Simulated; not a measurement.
# C4H8Br2: results and run times by method

C4H8Br2 (SMILES BrCCCCBr) has 14 atoms, and is taken here as neutral and with spin multiplicity 3, which need not be its ground state. A run at the PBE-QIDH/pcseg-2 level (318 basis functions) took 15 s, on one NVIDIA H100 GPU and 2 threads of an AMD EPYC 7R13 (Zen 3). Every run below took under five minutes.

Neighbour distances: C–Br 1.98 Å, C–C 1.51 to 1.53 Å, C–H 1.09 Å. Single point with forces, run with an electronic-structure code. Settings: def2-TZVP (268 functions); unrestricted. B3LYP-D4 took 60 s on 4 threads of an AMD EPYC 9R45 (Zen 5). Result: energy −5305.49728 hartree, dipole 1.23 D.

Another geometry was used too. Neighbour distances: C–Br 2.05 Å, C–C 1.58 to 1.59 Å, C–H 1.14 to 1.15 Å. The geometry need not be a minimum. Single point, computed with an electronic-structure code. Settings: pcseg-2 (318 functions); unrestricted. PBE-QIDH (22 frozen orbitals) took 15 s on one NVIDIA H100 GPU and 2 threads of an AMD EPYC 7R13 (Zen 3). Result: energy −5303.98162 hartree.

The PBE-QIDH/pcseg-2 run was launched with `dft run in.yaml --threads 2 --pin off --events-out ev --progress --plain --max-ram 31744MiB --backend cuda --devices 0, --max-vram 18GiB`.

Each time is the wall time of a single run on a host shared with other jobs, which makes it rough. Other jobs may have used the GPU too. The program was a development build of December 2026, and later builds may differ in speed. Unless noted, its times include a search for a lower state from other starts. The results hold for the settings shown, and need not be converged.
